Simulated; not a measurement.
# CH2NaO2: results and run times by method

CH2NaO2 has 6 atoms, and is taken here as neutral and with spin multiplicity 2. A run at the r²SCAN-D4/def2-SVP level (67 basis functions) finished in 3.6 s, on 1 thread of an AMD EPYC 7R43 (Zen 3). Every run below took under ten seconds.

Neighbour distances include: Na–O 2.01 to 2.50 Å, Na–C 2.61 Å, C–O 1.25 to 1.42 Å, O–H 0.96 Å. Single points, computed with an electronic-structure code. Settings: unrestricted. Hardware for each run: 1 thread of an AMD EPYC 7R43 (Zen 3).

| Method | Basis | Energy (hartree) | Wall time | Notes |
| --- | --- | --- | --- | --- |
| r²SCAN-D4 | def2-SVP (67 functions) | −351.70371 | 3.6 s | no search from other starts |
| HF | STO-3G (26 functions) | −346.05598 | 0.22 s |  |

No ratio is drawn from the two times, since the runs differ in settings.

The r²SCAN-D4/def2-SVP run was launched with `dft run input.yaml --threads 1 --pin off --max-ram 2610MiB --events-out events.jsonl --progress --plain --runs-dir runs`.

Times are wall-clock times, each measured once on a shared host, where other jobs can slow it. The program was a development build of December 2026, and later builds may differ in speed. Unless noted, its times include a search for a lower state from other starts. Results belong to these settings; their convergence is not shown here.
